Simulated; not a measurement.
# How long does r²SCAN take for Ti2C?

The system is a crystal of composition Ti2C. A relaxation of cell and atoms at the r²SCAN level (12 atoms, 8×8×8 k mesh) took 2.3 min, on 1 thread of an Intel Xeon Platinum 8488C (Sapphire Rapids). Every run below took under five minutes.

Starting cell: 12 atoms, space group Fd-3m, edges of 6.099 Å, angles of 60°, 13.37 Å³ per atom. Relaxations of cell and atoms, run with an electronic-structure code. Settings: an 8×8×8 k mesh; no spin polarisation.
- PBE (plane waves to 420 eV with PAW): 1.7 min on 1 thread of an Intel Xeon at 2.7 GHz; relaxed volume 13.41 Å³/atom, no gap
- r²SCAN (plane waves to 500 eV with PAW): 2.3 min on 1 thread of an Intel Xeon Platinum 8488C (Sapphire Rapids); relaxed volume 13.35 Å³/atom, no gap

No cost ratio is given, since the runs differ in hardware and settings.

The r²SCAN run was launched with `dft run input.yaml --threads 1 --pin off --max-ram 2560MiB --backend cpu --events-out ev --progress --plain --runs-dir out`.

Times are wall-clock times, each measured once on a host shared with other jobs, which makes it rough. The program was a development build of December 2026, and later builds may differ in speed. The results hold for the settings shown, and need not be converged.
